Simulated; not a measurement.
# CH2BCl2F: results and run times by method

CH2BCl2F (SMILES FB(Cl)CCl) has 7 atoms, and is taken here as neutral and with spin multiplicity 3, which need not be its ground state. A run at the PBE0/def2-TZVPD level (224 basis functions) needed 90 s, on 1 thread of an AMD EPYC (Zen 3).

Neighbour distances include: C–Cl 1.80 Å, B–Cl 1.75 Å, B–F 1.32 Å, B–C 1.57 Å. Single point, run with an electronic-structure code. Settings: def2-TZVPD (224 functions); unrestricted. PBE0 took 90 s on 1 thread of an AMD EPYC (Zen 3). Result: energy −1083.93476 hartree.

Another geometry was used too. Neighbour distances include: C–Cl 1.81 Å, B–Cl 1.70 Å, B–F 1.32 Å, B–C 1.59 Å. Single point, run with an electronic-structure code. Settings: def2-SVP (88 functions); unrestricted; no search from other starts. r²SCAN-D4 took 9.9 s on 1 thread of an AMD EPYC (Zen 3). Result: energy −1083.76646 hartree.

The PBE0/def2-TZVPD run was launched with `dft run input.yaml --threads 1 --pin off --max-ram 2610MiB --events-out events.jsonl --progress --plain --runs-dir runs`.

Each time is the wall time of a single run on a shared host, where other jobs can slow it. The program was a development build of December 2026, and later builds may differ in speed. Unless noted, its times include a search for a lower state from other starts. Results belong to these settings; their convergence is not shown here.
